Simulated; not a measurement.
# Timings for Li31FeCl32: PBEsol and HSE06

The system is a supercell of composition Li31FeCl32. A run at the HSE06 level (64 atoms, 1×1×1 shifted k mesh) needed 32 s, on one NVIDIA GB200 GPU and 8 threads of an Arm Neoverse V2. Every run below took under a minute.

Cell: 64 atoms, edges of 10.133 Å, angles of 90°, 16.26 Å³ per atom. Single point with forces, populations and analysis of states, computed with an electronic-structure code. Settings: plane waves to 420 eV with PAW; a 1×1×1 shifted k mesh; spin-polarised; symmetry off. HSE06 took 32 s on one NVIDIA GB200 GPU and 8 threads of an Arm Neoverse V2. Result: largest force 0.254 eV/Å.

At one k point in this cell, the results of HSE06 may be off.

Starting cell: 64 atoms, edges of 10.133 Å, angles of 90°, 16.26 Å³ per atom. Its atoms' positions may differ from those above. Relaxation of the atoms, computed with an electronic-structure code. Further output: populations. Settings: plane waves to 420 eV with PAW; a 1×1×1 shifted k mesh; spin-polarised; symmetry off. PBEsol took 5.3 s on one NVIDIA GB200 GPU and 8 threads of an Arm Neoverse V2. Result: gap 0.52 eV, net moment 3.00 μB.

The HSE06 run was launched with `dft run in.yaml --threads 8 --pin off --max-ram 118750MiB --runs-dir r --events-out ev --progress --plain --backend cuda --devices 0, --max-vram 170GiB`.

Times are wall-clock times, each measured once on a shared host, where other jobs can slow it. Other jobs may have used the GPU too. The times of the program are those of a development build of December 2026. With spin, its times can include a search for a lower state. Gaps lie between the cell's highest filled and lowest empty level on the k mesh. The results hold for the settings shown, and need not be converged.
